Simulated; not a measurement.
# What LDA and CCSD(T) cost for C2H6BClO

C2H6BClO (SMILES COCBCl) has 11 atoms, and is taken here as neutral and with spin multiplicity 1. A run at the CCSD(T)/def2-TZVPP level (250 basis functions) took 76 s, on 4 threads of an Intel Xeon Platinum 8488C (Sapphire Rapids).

Neighbour distances include: B–Cl 1.75 Å, C–O 1.40 to 1.41 Å, B–C 1.56 Å, C–H 1.09 to 1.10 Å. Single points, run with an electronic-structure code. Each run used 4 threads of an Intel Xeon Platinum 8488C (Sapphire Rapids).

| Method | Basis | Energy (hartree) | Correlation energy (hartree) | HOMO–LUMO gap (eV) | Dipole (D) | Wall time | Notes |
| --- | --- | --- | --- | --- | --- | --- | --- |
| LDA | def2-TZVPP (250 functions) | −637.12436 | – | 3.23 | – | 1.1 s |  |
| BLYP-D4 | def2-TZVPP (250 functions) | −640.13065 | – | 3.46 | – | 1.6 s |  |
| B97M-V | def2-TZVPP (250 functions) | −640.06109 | – | 4.20 | – | 4.7 s |  |
| r²SCAN-D4 | def2-TZVPP (250 functions) | −640.05596 | – | 4.03 | 0.99 | 2.7 s | also forces |
| HSE06-D4 | def2-TZVPP (250 functions) | −639.81158 | – | 5.14 | – | 1.9 s |  |
| PBE0-D4 | def2-TZVPP (250 functions) | −639.82996 | – | 5.93 | – | 2.1 s |  |
| r²SCAN0-D4 | def2-TZVPP (250 functions) | −640.03467 | – | 6.35 | – | 3.1 s |  |
| PBE-QIDH | def2-TZVPP (250 functions) | −639.71522 | – | – | – | 3.6 s | 9 frozen orbitals |
| MP2 | def2-QZVPP (478 functions) | −639.33043 | −0.93689 | – | – | 16 s | 9 frozen orbitals |
| RPA@PBE | def2-TZVPP (250 functions) | −639.75811 | −1.44057 | – | – | 3.7 s | 9 frozen orbitals |
| CCSD(T) | def2-TZVPP (250 functions) | −639.32894 | −0.95642 | – | – | 76 s | 9 frozen orbitals |

On like hardware and at like settings, PBE-QIDH/def2-TZVPP took about 3.2 times as long as LDA/def2-TZVPP, RPA@PBE/def2-TZVPP about 3.4 times and CCSD(T)/def2-TZVPP about 69 times. No ratio to LDA/def2-TZVPP is drawn for r²SCAN-D4/def2-TZVPP or MP2/def2-QZVPP, since the runs differ in settings.

The CCSD(T)/def2-TZVPP run was launched with `dft run in.yaml --threads 4 --pin off --events-out ev --progress --plain --max-ram 10444MiB`.

Times are wall-clock times, each measured once on a host shared with other jobs, which makes it rough. The times of the program are those of a development build of December 2026. Unless noted, its times include a search for a lower state from other starts. The results hold for the settings shown, and need not be converged.
